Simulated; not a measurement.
C3H9BClP: results and run times by method

C3H9BClP (SMILES C=C(C)[BH-]([PH3+])Cl) has 15 atoms, and is taken here as neutral and with spin multiplicity 1. A run at the CCSD(T)/def2-SVP level (137 basis functions) needed 17 s, on 4 threads of an Arm Neoverse V1. Every run below took under a minute.

Neighbour distances include: B–Cl 1.89 Å, B–P 1.98 Å, C–C 1.35 to 1.51 Å, B–C 1.59 Å. Single points, run with an electronic-structure code. Each run used 4 threads of an Arm Neoverse V1.

Method   Basis                       Energy (hartree)  Correlation energy (hartree)  Wall time  Notes
MP2      def2-TZVPP (334 functions)  −944.82364        −0.97826                      8.1 s      14 frozen orbitals
CCSD(T)  def2-SVP (137 functions)    −944.29786        −0.88258                      17 s       14 frozen orbitals

No ratio is drawn from the two times, since the runs differ in settings.

Another geometry was used too. Neighbour distances include: B–Cl 1.89 Å, B–P 1.93 Å, C–C 1.33 to 1.50 Å, B–C 1.59 Å. Single point, run with an electronic-structure code. Settings: def2-SVP (137 functions); no search from other starts. r²SCAN-D4 took 1.6 s on 4 threads of an Arm Neoverse V1. Result: energy −945.63544 hartree.

The CCSD(T)/def2-SVP run was launched with:
    dft run input.yaml --threads 4 --pin off --max-ram 7830MiB --events-out events.jsonl --progress --plain --runs-dir runs

Times are wall-clock times, each measured once on a shared host, where other jobs can slow it. The program was a development build of December 2026, and later builds may differ in speed. Unless noted, its times include a search for a lower state from other starts. Results belong to these settings; their convergence is not shown here.
